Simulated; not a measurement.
# Timings for C6H18AlN3: PBE, HSE06 and more

C6H18AlN3 has 28 atoms, and is taken here with a charge of +1 and with spin multiplicity 2. A run at the HSE06-D4/def2-TZVP level (424 basis functions) finished in 4.2 s, on one NVIDIA H100 GPU and 2 threads of an AMD EPYC 7R13 (Zen 3), building on an earlier run. Every run below took under ten seconds.

Neighbour distances: Al–N 1.79 Å, C–N 1.45 Å, C–H 1.10 to 1.11 Å. Single points, computed with an electronic-structure code. Settings: def2-TZVP (424 functions); unrestricted; no search from other starts; density fitting. Hardware for each run: one NVIDIA H100 GPU and 2 threads of an AMD EPYC 7R13 (Zen 3).

| Method | Energy (hartree) | Wall time | Notes |
| --- | --- | --- | --- |
| PBE-D4 | −645.46496 | 3.2 s | started from an earlier run |
| HSE06-D4 | −645.49140 | 4.2 s | started from an earlier run |
| PBE0-D4 | −645.52112 | 6.0 s |  |

No ratio to PBE-D4 is drawn for HSE06-D4 or PBE0-D4, because of different settings or a start from an earlier run.

The HSE06-D4 run was launched with `dft run in.yaml --threads 2 --pin off --events-out ev --progress --plain --max-ram 31744MiB --backend cuda --devices 0, --max-vram 18GiB`.

Times are wall-clock times, each measured once on a host shared with other jobs, which makes it rough. Other jobs may have used the GPU too. The program was a development build of December 2026, and later builds may differ in speed. The results hold for the settings shown, and need not be converged.
